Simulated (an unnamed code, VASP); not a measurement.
The cost of calculations on TlGaSe2

The system is a crystal of composition TlGaSe2. A run at the r²SCAN level (8 atoms, 6×6×2 k mesh) needed 22 s in the unnamed code, on 2 threads of an Arm Neoverse V1.

Cell: 8 atoms, space group P4/nmm, edges of 4.047, 4.047 and 12.556 Å, angles of 90°, 25.70 Å³ per atom. Single points with forces, stress and bands on a path, run with the unnamed code. Settings: a 6×6×2 k mesh; no spin polarisation. Each one ran with 2 threads of an Arm Neoverse V1.

Method  Basis        Gap (eV)  Pressure (GPa)  Largest force (eV/Å)  Wall time
PBE     PAW, 420 eV  0.39      1.6             0.270                 12 s
r²SCAN  PAW, 500 eV  0.66      0.0             0.001                 22 s

No cost ratio is given, since the runs differ in settings.

Starting cell: 8 atoms, space group P4/nmm, edges of 3.973, 3.973 and 12.333 Å, angles of 90°, 24.34 Å³ per atom. Relaxation of cell and atoms, run with VASP 6.6.1. Settings: plane waves to 550 eV with PAW (Ga_d, Se, Tl_d); a 6×6×2 k mesh; no spin polarisation; r²SCAN+rVV10. Result: relaxed volume 24.92 Å³/atom, gap 0.51 eV.

The r²SCAN run was launched with:
    dft run input.yaml --threads 2 --pin off --max-ram 3686MiB --backend cpu --events-out ev --progress --plain --runs-dir out

Times are wall-clock times, each measured once on a shared host, where other jobs can slow it. The unnamed code was a development build of December 2026, and later builds may differ in speed. Gaps are read on the k mesh, which can miss the band edges. Results belong to these settings; their convergence is not shown here.
